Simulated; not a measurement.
CHPSn at 3 levels of theory: results, times and hardware

CHPSn (SMILES [CH]1=[Sn]=[P]1) has 4 atoms, and is taken here as neutral and with spin multiplicity 1. A run at the CCSD(T)/def2-TZVPP level (137 basis functions) finished in 55 s, on 1 thread of an Intel Xeon at 2.5 GHz (Skylake/Cascade Lake). Every run below took under a minute.

Neighbour distances: Sn–P 2.55 Å, Sn–C 2.15 Å, C–P 1.69 Å, C–H 1.10 Å. Single points, run with an electronic-structure code. Settings: core potential. Hardware for each run: 1 thread of an Intel Xeon at 2.5 GHz (Skylake/Cascade Lake).

Method   Basis                       Energy (hartree)  Correlation energy (hartree)  HOMO–LUMO gap (eV)  Dipole (D)  Wall time  Notes
PBE0     def2-TZVPD (145 functions)  −594.17880        –                             3.43                1.44        9.6 s      also forces
CCSD(T)  def2-TZVPP (137 functions)  −593.16336        −0.64234                      –                   –           55 s       10 frozen orbitals

No cost ratio is given, since the runs differ in settings.

Another geometry was used too. Neighbour distances: Sn–P 2.47 Å, Sn–C 2.13 Å, C–P 1.70 Å, C–H 1.08 Å. Single point, computed with an electronic-structure code. Settings: def2-SVP (63 functions); no search from other starts; core potential. r²SCAN-D4 took 2.7 s on 1 thread of an Intel Xeon at 2.5 GHz (Skylake/Cascade Lake). Result: energy −594.21051 hartree.

The CCSD(T)/def2-TZVPP run was launched with:
    dft run input.yaml --threads 1 --pin off --max-ram 2610MiB --events-out events.jsonl --progress --plain --runs-dir runs

Each time is the wall time of a single run on a host shared with other jobs, which makes it rough. The program was a development build of December 2026, and later builds may differ in speed. Unless noted, its times include a search for a lower state from other starts. The results hold for the settings shown, and need not be converged.
